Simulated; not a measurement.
# What HF and r²SCAN cost for GaAlSbNH4

GaAlSbNH4 has 8 atoms, and is taken here as neutral and with spin multiplicity 1. A run at the r²SCAN-D4/def2-SVP level (110 basis functions) needed 3.3 s, on 2 threads of an Arm Neoverse V2.

Neighbour distances include: Al–Sb 2.85 Å, Sb–N 1.86 Å, Ga–N 1.98 Å, Al–N 1.93 Å. Single points, computed with an electronic-structure code. Each one ran with 2 threads of an Arm Neoverse V2.

| Method | Basis | Energy (hartree) | HOMO–LUMO gap (eV) | Wall time | Notes |
| --- | --- | --- | --- | --- | --- |
| r²SCAN-D4 | def2-SVP (110 functions) | −2464.30073 | 1.47 | 3.3 s | no search from other starts; core potential |
| HF | STO-3G (63 functions) | −8447.19906 | – | 4.2 s |  |

No ratio is drawn from the two times, since the runs differ in settings.

The r²SCAN-D4/def2-SVP run was launched with `dft run input.yaml --threads 2 --pin off --max-ram 4350MiB --events-out events.jsonl --progress --plain --runs-dir runs`.

Each time is the wall time of a single run on a host shared with other jobs, which makes it rough. The program was a development build of December 2026, and later builds may differ in speed. Unless noted, its times include a search for a lower state from other starts. Results belong to these settings; their convergence is not shown here.
